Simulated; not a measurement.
Timings for GaSiH3ClF: HF and r²SCAN

GaSiH3ClF (SMILES [F][GaH-]1[SiH2][Cl+]1) has 7 atoms, and is taken here as neutral and with spin multiplicity 1. A run at the r²SCAN-D4/def2-SVP level (97 basis functions) finished in 1.5 s, on 1 thread of an Intel Xeon 6975P-C (Granite Rapids). Every run below took under ten seconds.

Neighbour distances include: Ga–Cl 2.35 Å, Ga–Si 2.39 Å, Ga–F 1.76 Å, Si–Cl 2.31 Å. Single points, run with an electronic-structure code. Hardware for each run: 1 thread of an Intel Xeon 6975P-C (Granite Rapids).

Method     Basis                    Energy (hartree)  HOMO–LUMO gap (eV)  Wall time  Notes
r²SCAN-D4  def2-SVP (97 functions)  −2775.59170       4.42                1.5 s      no search from other starts
HF         STO-3G (44 functions)    −2740.89212       –                   0.32 s

No ratio is drawn from the two times, since the runs differ in settings.

The r²SCAN-D4/def2-SVP run was launched with:
    dft run input.yaml --threads 1 --pin off --max-ram 2610MiB --events-out events.jsonl --progress --plain --runs-dir runs

Times are wall-clock times, each measured once on a host shared with other jobs, which makes it rough. The times of the program are those of a development build of December 2026. Unless noted, its times include a search for a lower state from other starts. Results belong to these settings; their convergence is not shown here.
